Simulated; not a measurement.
# Pt3Au at 3 levels of theory: results, times and hardware

Pt3Au has 4 atoms, and is taken here with a charge of −1 and with spin multiplicity 1. A run at the PBE0-D4/def2-TZVPD level (172 basis functions) needed 4.5 s, on 4 threads of an Arm Neoverse V1, building on an earlier run. Every run below took under ten seconds.

Neighbour distances: Pt–Au 2.75 Å, Pt–Pt 2.60 Å. Single points, run with an electronic-structure code. Settings: def2-TZVPD (172 functions); no search from other starts; core potential; started from an earlier run. Each one ran with 4 threads of an Arm Neoverse V1.

| Method | Energy (hartree) | HOMO–LUMO gap (eV) | Wall time |
| --- | --- | --- | --- |
| PBE-D4 | −494.06112 | – | 2.8 s |
| r²SCAN-D4 | −494.06461 | – | 7.0 s |
| PBE0-D4 | −493.80806 | 1.19 | 4.5 s |

No ratio to PBE-D4 is drawn for r²SCAN-D4 or PBE0-D4, because of a start from an earlier run. The highest filled level lies above zero in at least one run, where the extra charge is then held only by the finite basis.

The PBE0-D4 run was launched with `dft run in.yaml --threads 4 --pin off --events-out ev --progress --plain --max-ram 3916MiB`.

Each time is the wall time of a single run on a host shared with other jobs, which makes it rough. The times of the program are those of a development build of December 2026. Results belong to these settings; their convergence is not shown here.
